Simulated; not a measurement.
# InHSeCl2 at 2 levels of theory: results, times and hardware

InHSeCl2 has 5 atoms, and is taken here with a charge of −1 and with spin multiplicity 2. A run at the PBE0/def2-TZVPD level (214 basis functions) needed 17 s, on 2 threads of an Intel Xeon Platinum 8259CL (Cascade Lake). Every run below took under a minute.

Neighbour distances: In–Se 2.47 Å, In–Cl 2.31 Å, Se–H 1.47 Å. Single point with forces, computed with an electronic-structure code. Settings: def2-SVP (99 functions); unrestricted; scalar-relativistic; core potential. r²SCAN50-D4 took 14 s on 4 threads of an Arm Neoverse V1. Result: energy −3536.62058 hartree.

Another geometry was used too. Neighbour distances: In–Se 2.49 Å, In–Cl 2.33 to 2.34 Å, Se–H 1.47 Å. Single point, computed with an electronic-structure code. Settings: def2-TZVPD (214 functions); unrestricted; no search from other starts; core potential. PBE0 took 17 s on 2 threads of an Intel Xeon Platinum 8259CL (Cascade Lake). Result: energy −3512.32404 hartree.

The PBE0/def2-TZVPD run was launched with `dft run input.yaml --threads 2 --pin off --max-ram 5220MiB --events-out events.jsonl --progress --plain --runs-dir runs`.

Times are wall-clock times, each measured once on a shared host, where other jobs can slow it. The program was a development build of December 2026, and later builds may differ in speed. Unless noted, its times include a search for a lower state from other starts. The results hold for the settings shown, and need not be converged.
